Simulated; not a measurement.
What PBE and CCSD(T) cost for Si2S

Si2S has 3 atoms, and is taken here with a charge of +1 and with spin multiplicity 2. A run at the CCSD(T)/def2-TZVPP level (126 basis functions) took 27 s, on 4 threads of an Arm Neoverse V2, building on an earlier run. Every run below took under a minute.

Neighbour distances: Si–S 2.10 Å. Single points, run with an electronic-structure code. Settings: unrestricted; no search from other starts; started from an earlier run. Hardware for each run: 4 threads of an Arm Neoverse V2.

Method     Basis                       Energy (hartree)  Correlation energy (hartree)  Wall time  Notes
BLYP-D4    def2-TZVP (111 functions)   −976.90213        –                             6.0 s
PBE-D4     def2-TZVP (111 functions)   −976.41807        –                             9.5 s      also forces
r²SCAN-D4  def2-TZVP (111 functions)   −976.78288        –                             15 s
BHLYP-D4   def2-TZVP (111 functions)   −976.86914        –                             6.0 s
PBE0-D4    def2-TZVP (111 functions)   −976.48558        –                             6.0 s
CCSD(T)    def2-TZVPP (126 functions)  −975.49404        −0.38365                      27 s       15 frozen orbitals

No ratio to PBE-D4/def2-TZVP is drawn for the higher levels, since the runs differ in settings. ⟨S²⟩ of the unrestricted determinant reaches 0.91, against 0.75 for a pure spin state.

The CCSD(T)/def2-TZVPP run was launched with:
    dft run in.yaml --threads 4 --pin off --events-out ev --progress --plain --max-ram 3916MiB

Each time is the wall time of a single run on a shared host, where other jobs can slow it. The times of the program are those of a development build of December 2026. Results belong to these settings; their convergence is not shown here.
